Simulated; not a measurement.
# Timings for Al2H4Br2: HF and r²SCAN

Al2H4Br2 has 8 atoms, and is taken here as neutral and with spin multiplicity 1. A run at the r²SCAN-D4/def2-SVP level (120 basis functions) finished in 1.4 s, on 2 threads of an Intel Xeon 6975P-C (Granite Rapids).

Neighbour distances: Al–Br 2.43 Å, Al–Al 2.84 Å, Al–H 1.53 to 1.55 Å. Single points, run with an electronic-structure code. Hardware for each run: 2 threads of an Intel Xeon 6975P-C (Granite Rapids).

| Method | Basis | Energy (hartree) | HOMO–LUMO gap (eV) | Wall time | Notes |
| --- | --- | --- | --- | --- | --- |
| r²SCAN-D4 | def2-SVP (120 functions) | −5634.85309 | 6.40 | 1.4 s | no search from other starts |
| HF | STO-3G (58 functions) | −5569.87648 | – | 0.22 s |  |

No cost ratio is given, since the runs differ in settings.

The r²SCAN-D4/def2-SVP run was launched with `dft run input.yaml --threads 2 --pin off --max-ram 5220MiB --events-out events.jsonl --progress --plain --runs-dir runs`.

Times are wall-clock times, each measured once on a shared host, where other jobs can slow it. The times of the program are those of a development build of December 2026. Unless noted, its times include a search for a lower state from other starts. Results belong to these settings; their convergence is not shown here.
